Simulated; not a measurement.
How long does PBE0 take for C2H6O2Si?

C2H6O2Si (SMILES C=C[SiH](O)O) has 11 atoms, and is taken here as neutral and with spin multiplicity 3, which need not be its ground state. A run at the PBE0/def2-TZVPD level (251 basis functions) finished in 13 s, on 2 threads of an Arm Neoverse V1.

Neighbour distances include: Si–O 1.66 Å, Si–C 1.86 Å, C–C 1.34 Å, Si–H 1.49 Å. Single point, run with an electronic-structure code. Settings: def2-TZVPD (251 functions); unrestricted. PBE0 took 13 s on 2 threads of an Arm Neoverse V1. Result: energy −519.42102 hartree.

Another geometry was used too. Neighbour distances include: Si–O 1.64 Å, Si–C 1.85 Å, C–C 1.33 Å, Si–H 1.48 Å. Single point with forces, computed with an electronic-structure code. Settings: def2-mTZVP (126 functions); unrestricted; no search from other starts. SVWN5 took 0.70 s on 4 threads of an Arm Neoverse V2. Result: energy −516.77900 hartree, dipole 0.81 D.

The PBE0/def2-TZVPD run was launched with:
    dft run input.yaml --threads 2 --pin off --max-ram 4350MiB --events-out events.jsonl --progress --plain --runs-dir runs

Times are wall-clock times, each measured once on a host shared with other jobs, which makes it rough. The times of the program are those of a development build of December 2026. Unless noted, its times include a search for a lower state from other starts. The results hold for the settings shown, and need not be converged.
